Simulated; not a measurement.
# How long does r²SCAN take for LaRh3H2?

The system is a crystal of composition LaRh3H2. A run at the r²SCAN level (6 atoms, 12×12×12 k mesh) needed 61 s, on 1 thread of an Intel Xeon Platinum 8375C (Ice Lake). Every run below took under five minutes.

Cell: 6 atoms, space group R-3m, edges of 5.026 Å, angles of 55.5°, 13.38 Å³ per atom. Single points with forces and stress, run with an electronic-structure code. Settings: a 12×12×12 k mesh; no spin polarisation. Each one ran with 1 thread of an Intel Xeon Platinum 8375C (Ice Lake).
- PBE (plane waves to 420 eV with PAW; also bands on a path, DOS, Bader charges, populations and fields on a grid): 2.1 min; no gap, pressure 0.0 GPa, largest force 0.004 eV/Å
- r²SCAN (plane waves to 500 eV with PAW): 61 s; no gap, pressure −2.8 GPa, largest force 0.305 eV/Å

No cost ratio is given, since the runs differ in settings.

The r²SCAN run was launched with `dft run input.yaml --threads 1 --pin off --max-ram 2560MiB --backend cpu --events-out ev --progress --plain --runs-dir out`.

Times are wall-clock times, each measured once on a host shared with other jobs, which makes it rough. The program was a development build of December 2026, and later builds may differ in speed. The results hold for the settings shown, and need not be converged.
